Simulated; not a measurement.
# What PBE and CCSD(T) cost for CH5AlClNO

CH5AlClNO has 10 atoms, and is taken here as neutral and with spin multiplicity 1. A run at the CCSD(T)/def2-TZVPP level (247 basis functions) finished in 4.1 min, on 4 threads of an AMD EPYC. Every run below took under five minutes.

Neighbour distances include: Al–Cl 2.09 Å, Al–O 1.69 Å, Al–N 1.76 Å, C–N 1.45 Å. The geometry need not be a minimum. Single points, run with an electronic-structure code. Hardware for each run: 4 threads of an AMD EPYC.

| Method | Basis | Energy (hartree) | Correlation energy (hartree) | HOMO–LUMO gap (eV) | Wall time | Notes |
| --- | --- | --- | --- | --- | --- | --- |
| BLYP-D4 | def2-TZVPP (247 functions) | −873.94360 | – | – | 8.5 s |  |
| PBE-D4 | def2-TZVPP (247 functions) | −873.45623 | – | – | 7.5 s |  |
| B97M-V | def2-TZVPP (247 functions) | −873.77131 | – | – | 20 s |  |
| r²SCAN-D4 | def2-TZVPP (247 functions) | −873.83556 | – | – | 11 s |  |
| HF | STO-3G (38 functions) | −861.65729 | – | – | 0.35 s |  |
| B3LYP-D4 | def2-TZVPP (247 functions) | −874.03537 | – | – | 9.6 s |  |
| PBE0-D4 | def2-TZVPP (247 functions) | −873.52664 | – | 6.68 | 11 s |  |
| ωB97M-V | def2-TZVPP (247 functions) | −873.87896 | – | – | 18 s |  |
| PBE-QIDH | def2-TZVPP (247 functions) | −873.33147 | – | – | 17 s | 13 frozen orbitals |
| MP2 | def2-QZVPP (461 functions) | −872.76642 | −0.96192 | – | 42 s | 13 frozen orbitals |
| RPA@PBE | def2-TZVPP (247 functions) | −873.15023 | −1.42888 | – | 18 s | 13 frozen orbitals |
| CCSD(T) | def2-TZVPP (247 functions) | −872.73936 | −0.96348 | – | 4.1 min | 13 frozen orbitals |

With matching settings and hardware, PBE-QIDH/def2-TZVPP took about 0.85 times as long as B97M-V/def2-TZVPP, RPA@PBE/def2-TZVPP about as long and CCSD(T)/def2-TZVPP about 13 times. A ratio under one can come from fewer iterations or a quieter host. No ratio to B97M-V/def2-TZVPP is drawn for MP2/def2-QZVPP, since the runs differ in settings.

The CCSD(T)/def2-TZVPP run was launched with `dft run in.yaml --threads 4 --pin off --events-out ev --progress --plain --max-ram 9574MiB`.

Times are wall-clock times, each measured once on a host shared with other jobs, which makes it rough. The program was a development build of December 2026, and later builds may differ in speed. Unless noted, its times include a search for a lower state from other starts. Results belong to these settings; their convergence is not shown here.
